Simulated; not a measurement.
# C6H11ClN2: results and run times by method

C6H11ClN2 (SMILES CCn1cc[n+](C)c1.[Cl-]) has 20 atoms, and is taken here as neutral and with spin multiplicity 1. A run at the CCSD(T)/def2-SVP level (185 basis functions) needed 34 s, on 4 threads of an Intel Xeon 6975P-C (Granite Rapids), building on an earlier run.

Neighbour distances: C–N 1.35 to 1.45 Å, C–C 1.36 to 1.52 Å, C–H 1.08 to 1.10 Å. No bond of normal length joins C6H11N2 and Cl, which come within 2.46 Å. Single points, run with an electronic-structure code. Settings: no search from other starts. Each run used 4 threads of an Intel Xeon 6975P-C (Granite Rapids).

| Method | Basis | Energy (hartree) | Correlation energy (hartree) | HOMO–LUMO gap (eV) | Dipole (D) | Wall time | Notes |
| --- | --- | --- | --- | --- | --- | --- | --- |
| PBE-D4 | def2-TZVP (351 functions) | −804.48420 | – | 3.62 | – | 2.8 s | started from an earlier run |
| r²SCAN-D4 | def2-TZVP (351 functions) | −804.86936 | – | 4.03 | 6.95 | 5.5 s | started from an earlier run; also forces |
| HF | 6-31G (107 functions) | −801.81584 | – | 11.99 | – | 0.70 s |  |
| HSE06-D4 | def2-TZVP (351 functions) | −804.52271 | – | 4.82 | – | 5.5 s | started from an earlier run |
| PBE0-D4 | def2-TZVP (351 functions) | −804.55104 | – | 5.59 | – | 5.5 s | started from an earlier run |
| r²SCAN0-D4 | def2-TZVP (351 functions) | −804.82639 | – | 5.88 | – | 6.5 s | started from an earlier run |
| B2PLYP | def2-TZVP (351 functions) | −804.65056 | – | – | – | 9.0 s | 13 frozen orbitals; started from an earlier run |
| MP2 | def2-TZVP (351 functions) | −803.70276 | −1.57897 | – | – | 7.5 s | 13 frozen orbitals; started from an earlier run |
| RPA@PBE | def2-TZVP (351 functions) | −804.56441 | −2.53555 | – | – | 9.5 s | 13 frozen orbitals; started from an earlier run |
| CCSD(T) | def2-SVP (185 functions) | −803.01244 | −1.41867 | – | – | 34 s | 13 frozen orbitals; started from an earlier run |

No ratio to PBE-D4/def2-TZVP is drawn for the higher levels, because of different settings or a start from an earlier run.

The CCSD(T)/def2-SVP run was launched with `dft run in.yaml --threads 4 --pin off --events-out ev --progress --plain --max-ram 4787MiB`.

Each time is the wall time of a single run on a shared host, where other jobs can slow it. The program was a development build of December 2026, and later builds may differ in speed. The results hold for the settings shown, and need not be converged.
